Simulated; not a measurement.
# CH6GeOSi at 2 levels of theory: results, times and hardware

CH6GeOSi has 10 atoms, and is taken here with a charge of +1 and with spin multiplicity 2. A run at the revPBE0-D3(BJ)-ATM/ANO-RCC-VTZP level (221 basis functions) needed 1.7 min, on 4 threads of an Arm Neoverse V2.

Neighbour distances include: Ge–Si 2.58 Å, Ge–O 1.82 Å, Ge–C 1.97 Å, Si–O 1.66 Å. Single points, computed with an electronic-structure code. Settings: restricted open-shell. Each one ran with 4 threads of an Arm Neoverse V2.

| Method | Basis | Energy (hartree) | Wall time |
| --- | --- | --- | --- |
| revPBE-D3(BJ) | aug-pcseg-2 (339 functions) | −2482.98986 | 44 s |
| revPBE0-D3(BJ)-ATM | ANO-RCC-VTZP (221 functions) | −2505.43306 | 1.7 min |

No ratio is drawn from the two times, since the runs differ in settings.

The revPBE0-D3(BJ)-ATM/ANO-RCC-VTZP run was launched with `dft run in.yaml --threads 4 --pin off --events-out ev --progress --plain --max-ram 10444MiB`.

Each time is the wall time of a single run on a host shared with other jobs, which makes it rough. The times of the program are those of a development build of December 2026. Unless noted, its times include a search for a lower state from other starts. Results belong to these settings; their convergence is not shown here.
